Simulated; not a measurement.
# How long does r²SCAN take for C2FLiZn?

C2FLiZn has 5 atoms, and is taken here as neutral and with spin multiplicity 1. A run at the r²SCAN-D4/def2-SVP level (82 basis functions) took 5.1 s, on 1 thread of an Intel Xeon at 2.5 GHz (Skylake/Cascade Lake). Every run below took under ten seconds.

Neighbour distances include: Zn–F 2.09 Å, Zn–C 1.92 Å, Li–Zn 2.80 Å, C–C 1.20 Å. Single points, run with an electronic-structure code. Hardware for each run: 1 thread of an Intel Xeon at 2.5 GHz (Skylake/Cascade Lake).

| Method | Basis | Energy (hartree) | Wall time | Notes |
| --- | --- | --- | --- | --- |
| r²SCAN-D4 | def2-SVP (82 functions) | −1962.39512 | 5.1 s | no search from other starts |
| HF | STO-3G (38 functions) | −1937.44110 | 2.5 s |  |

No cost ratio is given, since the runs differ in settings.

The r²SCAN-D4/def2-SVP run was launched with `dft run input.yaml --threads 1 --pin off --max-ram 2610MiB --events-out events.jsonl --progress --plain --runs-dir runs`.

Times are wall-clock times, each measured once on a host shared with other jobs, which makes it rough. The times of the program are those of a development build of December 2026. Unless noted, its times include a search for a lower state from other starts. Results belong to these settings; their convergence is not shown here.
